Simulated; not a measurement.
# Timings for C3H10HfOS3: LDA, CCSD(T) and more

C3H10HfOS3 (SMILES C[S][Hf]([OH])([S]C)[S]C) has 18 atoms, and is taken here as neutral and with spin multiplicity 1. A run at the CCSD(T)/def2-TZVPP level (446 basis functions) took 31 s, on one NVIDIA H100 GPU and 4 threads of an AMD EPYC 7R13 (Zen 3). Every run below took under a minute.

Neighbour distances include: Hf–S 2.42 Å, Hf–O 1.91 Å, C–S 1.83 Å, O–H 0.95 Å. Single points, run with an electronic-structure code. Settings: core potential. Each one ran with one NVIDIA H100 GPU and 4 threads of an AMD EPYC 7R13 (Zen 3).

| Method | Basis | Energy (hartree) | Correlation energy (hartree) | HOMO–LUMO gap (eV) | Dipole (D) | Wall time | Notes |
| --- | --- | --- | --- | --- | --- | --- | --- |
| LDA | def2-TZVPP (446 functions) | −1432.58814 | – | 3.79 | – | 2.5 s |  |
| revPBE-D4 | def2-TZVPP (446 functions) | −1438.30454 | – | 3.91 | – | 2.5 s |  |
| B97M-V | def2-TZVPP (446 functions) | −1438.17827 | – | 4.42 | – | 3.5 s |  |
| r²SCAN-D4 | def2-TZVPP (446 functions) | −1438.32969 | – | 4.31 | 4.51 | 3.3 s | also forces |
| CAM-B3LYP-D4 | def2-TZVPP (446 functions) | −1438.39127 | – | 8.21 | – | 3.1 s |  |
| HSE06-D4 | def2-TZVPP (446 functions) | −1437.81222 | – | 5.08 | – | 3.2 s |  |
| PBE0-D4 | def2-TZVPP (446 functions) | −1437.84724 | – | 5.85 | – | 2.4 s |  |
| PBE-QIDH | def2-TZVPP (446 functions) | −1437.47244 | – | – | – | 3.9 s | 19 frozen orbitals |
| MP2 | def2-QZVPP (819 functions) | −1436.51267 | −1.78241 | – | – | 4.6 s | 19 frozen orbitals |
| RPA@PBE | def2-TZVPP (446 functions) | −1437.21792 | −2.64383 | – | – | 3.6 s | 19 frozen orbitals |
| CCSD(T) | def2-TZVPP (446 functions) | −1436.46839 | −1.78131 | – | – | 31 s | 19 frozen orbitals |

No ratio to LDA/def2-TZVPP is drawn for the higher levels, because of different settings or a GPU on a shared host.

The CCSD(T)/def2-TZVPP run was launched with `dft run in.yaml --threads 4 --pin off --events-out ev --progress --plain --max-ram 46080MiB --backend cuda --devices 0, --max-vram 37GiB`.

Times are wall-clock times, each measured once on a host shared with other jobs, which makes it rough. Other jobs may have used the GPU too. The times of the program are those of a development build of December 2026. Unless noted, its times include a search for a lower state from other starts. The results hold for the settings shown, and need not be converged.
